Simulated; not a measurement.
# AlSiHOClF: results and run times by method

AlSiHOClF has 6 atoms, and is taken here as neutral and with spin multiplicity 1. A run at the r²SCAN-D4/def2-SVP level (87 basis functions) needed 2.9 s, on 1 thread of an Intel Xeon Platinum 8259CL (Cascade Lake). Every run below took under ten seconds.

Neighbour distances: Al–F 1.70 Å, Si–O 1.55 Å, Al–O 1.80 Å, Cl–H 1.28 Å. No bond of normal length joins AlSiOF and HCl, which come within 1.99 Å. Single points, run with an electronic-structure code. Hardware for each run: 1 thread of an Intel Xeon Platinum 8259CL (Cascade Lake).
- r²SCAN-D4 (def2-SVP, 87 functions; no search from other starts): 2.9 s; energy −1167.25325 hartree, HOMO–LUMO gap 0.47 eV
- HF (STO-3G, 38 functions): 0.38 s; energy −1151.60019 hartree

No ratio is drawn from the two times, since the runs differ in settings.

The r²SCAN-D4/def2-SVP run was launched with `dft run input.yaml --threads 1 --pin off --max-ram 2610MiB --events-out events.jsonl --progress --plain --runs-dir runs`.

Each time is the wall time of a single run on a host shared with other jobs, which makes it rough. The program was a development build of December 2026, and later builds may differ in speed. Unless noted, its times include a search for a lower state from other starts. Results belong to these settings; their convergence is not shown here.
